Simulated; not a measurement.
Timings for C3H4BLi: HF and r²SCAN

C3H4BLi has 9 atoms, and is taken here as neutral and with spin multiplicity 1. A run at the r²SCAN-D4/def2-SVP level (85 basis functions) needed 5.4 s, on 2 threads of an AMD EPYC (Zen 3). Every run below took under ten seconds.

Neighbour distances include: C–C 1.37 to 1.52 Å, B–C 1.50 to 1.92 Å, Li–C 1.87 Å, C–H 1.08 to 1.09 Å. Single points, computed with an electronic-structure code. Each one ran with 2 threads of an AMD EPYC (Zen 3).

Method     Basis                    Energy (hartree)  Wall time  Notes
r²SCAN-D4  def2-SVP (85 functions)  −148.80274        5.4 s      no search from other starts
HF         STO-3G (29 functions)    −146.14433        0.74 s

No ratio is drawn from the two times, since the runs differ in settings.

The r²SCAN-D4/def2-SVP run was launched with:
    dft run input.yaml --threads 2 --pin off --max-ram 4350MiB --events-out events.jsonl --progress --plain --runs-dir runs

Times are wall-clock times, each measured once on a shared host, where other jobs can slow it. The program was a development build of December 2026, and later builds may differ in speed. Unless noted, its times include a search for a lower state from other starts. Results belong to these settings; their convergence is not shown here.
